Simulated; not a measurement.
# The cost of calculations on Ge2Si7H13

Ge2Si7H13 has 22 atoms, and is taken here as neutral and with spin multiplicity 2. A run at the CCSD(T)/def2-TZVP level (370 basis functions) took 74 s, on one NVIDIA H100 GPU and 4 threads of an AMD EPYC 7R13 (Zen 3). Every run below took under five minutes.

Neighbour distances include: Ge–Ge 2.47 Å, Ge–Si 2.39 Å, Si–Si 2.35 Å, Ge–H 1.54 Å. Single points, run with an electronic-structure code. Settings: unrestricted. Hardware for each run: one NVIDIA H100 GPU and 4 threads of an AMD EPYC 7R13 (Zen 3).

| Method | Basis | Energy (hartree) | Dipole (D) | Wall time | Notes |
| --- | --- | --- | --- | --- | --- |
| LDA | def2-TZVPP | −6173.92458 | 0.12 | 5.0 s | also forces |
| PBE-D4 | def2-TZVPP | −6186.76774 | 0.16 | 4.0 s | also forces |
| B97M-V | def2-TZVPP | −6187.12534 | 0.41 | 6.1 s | also forces |
| r²SCAN-D4 | def2-TZVPP | −6188.22662 | 0.11 | 4.4 s | also forces |
| B3LYP-D4 | def2-TZVPP | −6188.69905 | 0.16 | 4.0 s | also forces |
| PBE0-D4 | def2-TZVPP | −6187.08000 | 0.15 | 4.1 s | also forces |
| ωB97M-V | def2-TZVPP | −6187.99584 | 0.20 | 9.6 s | also forces |
| B2PLYP | def2-TZVPP | −6186.70496 | – | 5.9 s |  |
| MP2 | def2-TZVPP | −6182.00445 | – | 4.3 s |  |
| CCSD(T) | def2-TZVP (370 functions) | −6182.15548 | – | 74 s |  |

No ratio to PBE-D4/def2-TZVPP is drawn for the higher levels, because of different settings or searches for a lower state.

Each time is the wall time of a single run on a host shared with other jobs, which makes it rough. Other jobs may have used the GPU too. The program was a development build of December 2026, and later builds may differ in speed. Unless noted, its times include a search for a lower state from other starts. The results hold for the settings shown, and need not be converged.
